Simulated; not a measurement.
The cost of calculations on C5H5ClOSi

C5H5ClOSi (SMILES O=CC1=C(Cl)C=C[SiH2]1) has 13 atoms, and is taken here as neutral and with spin multiplicity 1. A run at the r²SCAN-D4/def2-SVP level (145 basis functions) took 8.4 s, on 2 threads of an Intel Xeon at 2.5 GHz (Skylake/Cascade Lake). Every run below took under ten seconds.

Neighbour distances include: C–Cl 1.72 Å, Si–C 1.90 Å, C–O 1.21 Å, C–C 1.34 to 1.45 Å. Single points, run with an electronic-structure code. Each run used 2 threads of an Intel Xeon at 2.5 GHz (Skylake/Cascade Lake).

Method     Basis                     Energy (hartree)  HOMO–LUMO gap (eV)  Wall time  Notes
r²SCAN-D4  def2-SVP (145 functions)  −1017.77714       2.55                8.4 s      no search from other starts
HF         STO-3G (53 functions)     −1003.89232       –                   1.8 s

No cost ratio is given, since the runs differ in settings.

The r²SCAN-D4/def2-SVP run was launched with:
    dft run input.yaml --threads 2 --pin off --max-ram 5220MiB --events-out events.jsonl --progress --plain --runs-dir runs

Times are wall-clock times, each measured once on a shared host, where other jobs can slow it. The times of the program are those of a development build of December 2026. Unless noted, its times include a search for a lower state from other starts. The results hold for the settings shown, and need not be converged.
